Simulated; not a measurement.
# What PBE0 and CCSD(T) cost for BSi2F

BSi2F (SMILES FB1[Si]#[Si]1) has 4 atoms, and is taken here as neutral and with spin multiplicity 1. A run at the CCSD(T)/def2-TZVPP level (146 basis functions) took 27 s, on 1 thread of an Intel Xeon Platinum 8259CL (Cascade Lake). Every run below took under a minute.

Neighbour distances: Si–Si 2.21 Å, B–Si 1.85 to 2.26 Å, B–F 1.30 Å. Single points, computed with an electronic-structure code. Hardware for each run: 1 thread of an Intel Xeon Platinum 8259CL (Cascade Lake).
- PBE0 (def2-TZVPD, 163 functions; also forces): 7.5 s; energy −703.32584 hartree, HOMO–LUMO gap 2.89 eV, dipole 0.53 D
- CCSD(T) (def2-TZVPP, 146 functions; 12 frozen orbitals): 27 s; energy −702.58807 hartree, correlation energy −0.60155 hartree

No cost ratio is given, since the runs differ in settings.

The CCSD(T)/def2-TZVPP run was launched with `dft run input.yaml --threads 1 --pin off --max-ram 2610MiB --events-out events.jsonl --progress --plain --runs-dir runs`.

Each time is the wall time of a single run on a shared host, where other jobs can slow it. The program was a development build of December 2026, and later builds may differ in speed. Unless noted, its times include a search for a lower state from other starts. Results belong to these settings; their convergence is not shown here.
